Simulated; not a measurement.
# Timings for Yb2Sn: PBE, r²SCAN and more

The system is a crystal of composition Yb2Sn. A relaxation of cell and atoms at the r²SCAN level (6 atoms, 9×9×6 k mesh) finished in 16 s, on 8 threads of an AMD EPYC 9R45 (Zen 5). Every run below took under a minute.

Starting cell: 6 atoms, space group P6_3/mmc, edges of 5.389, 5.389 and 7.086 Å, angles of 90°, 90° and 120°, 29.70 Å³ per atom. Relaxations of cell and atoms, run with an electronic-structure code. Settings: a 9×9×6 k mesh; no spin polarisation.

| Method | Basis | Relaxed volume (Å³/atom) | Gap (eV) | Wall time | Hardware |
| --- | --- | --- | --- | --- | --- |
| PBE | PAW, 420 eV | 28.66 | none | 13 s | 8 threads, Intel Xeon 6975P-C (Granite Rapids) |
| PBEsol | PAW, 420 eV | 26.89 | none | 19 s | 8 threads, Intel Xeon 6975P-C (Granite Rapids) |
| r²SCAN | PAW, 500 eV | 28.00 | none | 16 s | 8 threads, AMD EPYC 9R45 (Zen 5) |

No ratio to PBE is drawn for r²SCAN, since the runs differ in hardware and settings.

The r²SCAN run was launched with `dft run input.yaml --threads 8 --pin off --max-ram 14336MiB --backend cpu --events-out ev --progress --plain --runs-dir out`.

Each time is the wall time of a single run on a shared host, where other jobs can slow it. The times of the program are those of a development build of December 2026. Results belong to these settings; their convergence is not shown here.
